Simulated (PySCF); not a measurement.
C3H8O2Si: results and run times by method

C3H8O2Si (SMILES C[SiH]1OCCO1) has 14 atoms, and is taken here as neutral and with spin multiplicity 1. A TDDFT calculation at the PBE0/def2-SVPD level (194 basis functions) took 34 s in PySCF, on 1 thread of an Arm Neoverse N1.

Neighbour distances include: Si–O 1.64 Å, Si–C 1.88 Å, C–O 1.40 Å, C–C 1.54 Å. TDDFT calculations with polarisability, computed with PySCF 2.14.0 (with in-house routines). Settings: density fitting. Each run used 1 thread of an Arm Neoverse N1.

Method  Basis                      Lowest singlet excitation (eV)  HOMO–LUMO gap (eV)  Wall time  Notes
B97-D   pcSseg-1 (149 functions)   6.96                            6.89                27 s       1 singlet and 2 triplets; Tamm–Dancoff
PBE0    def2-SVPD (194 functions)  7.24                            8.50                34 s       6 singlets and 2 triplets

No ratio is drawn from the two times, since the runs differ in settings.

Times are wall-clock times, each measured once on a host shared with other jobs, which makes it rough. Results belong to these settings; their convergence is not shown here.
